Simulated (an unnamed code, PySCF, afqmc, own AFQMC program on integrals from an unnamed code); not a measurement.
# SnF2 at 16 levels of theory: results, times and hardware

SnF2 (SMILES [F][Sn][F]) has 3 atoms, and is taken here as neutral and with spin multiplicity 3, which need not be its ground state.

Neighbour distances: Sn–F 2.08 Å. Single points, computed with the unnamed code. Settings: STO-3G (37 functions); unrestricted. Each run used 1 thread of an Arm Neoverse V1.

| Method | Energy (hartree) | Correlation energy (hartree) | Wall time | Notes |
| --- | --- | --- | --- | --- |
| PBE | −6161.20925 | – | 9.6 s |  |
| SVWN5 | −6154.95819 | – | 4.8 s |  |
| r²SCAN | −6162.14323 | – | 25 s |  |
| HF | −6159.26978 | – | 1.7 s |  |
| B3LYP | −6161.97751 | – | 4.2 s |  |
| PBE0 | −6161.56266 | – | 4.2 s |  |
| ωB97M-V | −6162.10934 | – | 40 s |  |
| B2PLYP | −6161.30854 | – | 4.5 s | 20 frozen orbitals |
| MP2 | −6159.32270 | −0.05292 | 1.6 s | 20 frozen orbitals |
| RPA@PBE | −6159.41701 | −0.21543 | 12 s | 20 frozen orbitals |
| CCSD(T) | −6159.35717 | −0.08740 | 2.1 s | 20 frozen orbitals |
| CCSDT | −6159.36003 | −0.09026 | 3.9 s | 20 frozen orbitals |
| CCSDT(Q) | −6159.36061 | −0.09084 | 4.8 s | 20 frozen orbitals |
| full CI | −6159.36034 | – | 3.0 s | 20 frozen orbitals |

No ratio to PBE is drawn for the higher levels, because of different settings or searches for a lower state. CCSDT(Q) lies 3.44 millihartree below CCSD(T).

Another geometry was used too. Neighbour distances: Sn–F 1.93 Å. Single point, computed with afqmc (an in-house AFQMC program). Settings: def2-TZVPP (112 functions); unrestricted; 18 correlated electrons; integrals made beforehand. AFQMC/CISD (phaseless, with the CISD trial state; statistical error 0.44 millihartree) result: energy −412.89374 hartree.

Neighbour distances: Sn–F 2.08 Å. Single points, computed with PySCF 2.14.0. Settings: STO-3G (37 functions); unrestricted. Each run used 1 thread of an Arm Neoverse V1.

| Method | Energy (hartree) | Correlation energy (hartree) | Dipole (D) | Notes |
| --- | --- | --- | --- | --- |
| PBE | −6161.20924 | – | 0.54 |  |
| r²SCAN | −6162.14333 | – | 0.97 |  |
| B3LYP | −6161.97750 | – | 1.04 |  |
| B2PLYP | −6161.30853 | – | – | 20 frozen orbitals |
| MP2 | −6159.32270 | −0.05292 | – | 20 frozen orbitals |
| CISD | −6159.35072 | −0.08094 | – | 20 frozen orbitals |
| CCSD(T) | −6159.35717 | −0.08740 | – | 20 frozen orbitals |
| CCSDT | −6159.36003 | −0.09026 | – | 20 frozen orbitals |

CCSDT lies 2.86 millihartree below CCSD(T).

The AFQMC/CISD/def2-TZVPP run was launched with `afqmc ham --method phaseless --trial cisd --walkers 1400 --populations 20 --least-time 60 --time-step 0.005 --steps-per-block 50 --equilibration-blocks 28 --max-blocks 4000 --target-error 0.00026 --factor-cut 1e-05 --start spin_pure --seed 7384 --release-times 0.24,0.51,0.99,1.5 --release-step 0.03 --release-every 4 --taylor-order 6`.

Times are wall-clock times, each measured once on a host shared with other jobs, which makes it rough. The times of the unnamed code are those of a development build of December 2026. Unless noted, its times include a search for a lower state from other starts. The results hold for the settings shown, and need not be converged.
